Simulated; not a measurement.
# The cost of calculations on Ge62N

The system is a supercell of composition Ge62N. A run at the HSE06 level (63 atoms, 1×1×1 shifted k mesh) needed 2.8 min, on one NVIDIA H100 GPU and 4 threads of an AMD EPYC 7R13 (Zen 3). Every run below took under five minutes.

Cell: 63 atoms, edges of 11.351 Å, angles of 90°, 23.22 Å³ per atom. Single point with forces, populations and analysis of states, computed with an electronic-structure code. Settings: plane waves to 420 eV with PAW; a 1×1×1 shifted k mesh; spin-polarised; symmetry off. HSE06 took 2.8 min on one NVIDIA H100 GPU and 4 threads of an AMD EPYC 7R13 (Zen 3). Result: gap 0.43 eV, largest force 0.147 eV/Å, net moment 1.00 μB.

At one k point in this cell, the results of HSE06 may be off.

Starting cell: 63 atoms, edges of 11.351 Å, angles of 90°, 23.22 Å³ per atom. Its atoms' positions may differ from those above. Relaxation of the atoms, computed with an electronic-structure code. Further output: populations. Settings: plane waves to 420 eV with PAW; a 1×1×1 shifted k mesh; spin-polarised; symmetry off. PBEsol took 15 s on one NVIDIA H100 GPU and 4 threads of an AMD EPYC 7R13 (Zen 3). Result: gap 0.07 eV, net moment 0.94 μB.

The HSE06 run was launched with `dft run in.yaml --threads 4 --pin off --max-ram 58900MiB --runs-dir r --events-out ev --progress --plain --backend cuda --devices 0, --max-vram 37GiB`.

Times are wall-clock times, each measured once on a host shared with other jobs, which makes it rough. Other jobs may have used the GPU too. The times of the program are those of a development build of December 2026. With spin, its times can include a search for a lower state. Gaps lie between the cell's highest filled and lowest empty level on the k mesh. Results belong to these settings; their convergence is not shown here.
